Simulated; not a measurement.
# How long does r²SCAN take for BGeSiF2?

BGeSiF2 (SMILES F[Si][B]=[Ge][F]) has 5 atoms, and is taken here as neutral and with spin multiplicity 2. A run at the r²SCAN-D4/def2-SVP level (92 basis functions) needed 4.8 s, on 2 threads of an Arm Neoverse V2.

Neighbour distances: Ge–F 1.89 Å, B–Ge 2.03 Å, Si–F 1.63 Å, B–Si 1.78 Å. Single points, computed with an electronic-structure code. Settings: unrestricted. Hardware for each run: 2 threads of an Arm Neoverse V2.
- r²SCAN-D4 (def2-SVP, 92 functions; no search from other starts): 4.8 s; energy −2590.28435 hartree
- HF (STO-3G, 42 functions): 3.3 s; energy −2557.56293 hartree

No cost ratio is given, since the runs differ in settings. ⟨S²⟩ of the unrestricted determinant reaches 1.30, against 0.75 for a pure spin state.

The r²SCAN-D4/def2-SVP run was launched with `dft run input.yaml --threads 2 --pin off --max-ram 4350MiB --events-out events.jsonl --progress --plain --runs-dir runs`.

Times are wall-clock times, each measured once on a shared host, where other jobs can slow it. The times of the program are those of a development build of December 2026. Unless noted, its times include a search for a lower state from other starts. The results hold for the settings shown, and need not be converged.
